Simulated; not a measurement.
# How long does CCSD(T) take for InSiH5O2?

InSiH5O2 has 9 atoms, and is taken here as neutral and with spin multiplicity 1. A run at the CCSD(T)/def2-SVP level (97 basis functions) finished in 28 s, on 1 thread of an Intel Xeon at 2.5 GHz (Skylake/Cascade Lake). Every run below took under a minute.

Neighbour distances: In–O 2.19 to 2.31 Å, Si–O 1.78 to 1.92 Å, Si–H 1.50 to 1.54 Å, O–H 0.96 Å. Single points, run with an electronic-structure code. Settings: core potential. Each run used 1 thread of an Intel Xeon at 2.5 GHz (Skylake/Cascade Lake).

| Method | Basis | Energy (hartree) | Correlation energy (hartree) | Wall time | Notes |
| --- | --- | --- | --- | --- | --- |
| MP2 | def2-TZVPP (224 functions) | −631.85957 | −0.91146 | 24 s | 11 frozen orbitals |
| CCSD(T) | def2-SVP (97 functions) | −631.27003 | −0.62186 | 28 s | 11 frozen orbitals |

No ratio is drawn from the two times, since the runs differ in settings.

Another geometry was used too. Neighbour distances: In–O 2.22 to 2.36 Å, Si–O 1.72 to 1.93 Å, Si–H 1.47 to 1.52 Å, O–H 0.95 to 0.96 Å. Single point, computed with an electronic-structure code. Settings: def2-SVP (97 functions); no search from other starts; core potential. r²SCAN-D4 took 5.4 s on 1 thread of an Intel Xeon at 2.5 GHz (Skylake/Cascade Lake). Result: energy −632.91459 hartree, HOMO–LUMO gap 3.85 eV.

The CCSD(T)/def2-SVP run was launched with `dft run input.yaml --threads 1 --pin off --max-ram 2610MiB --events-out events.jsonl --progress --plain --runs-dir runs`.

Each time is the wall time of a single run on a shared host, where other jobs can slow it. The program was a development build of December 2026, and later builds may differ in speed. Unless noted, its times include a search for a lower state from other starts. The results hold for the settings shown, and need not be converged.
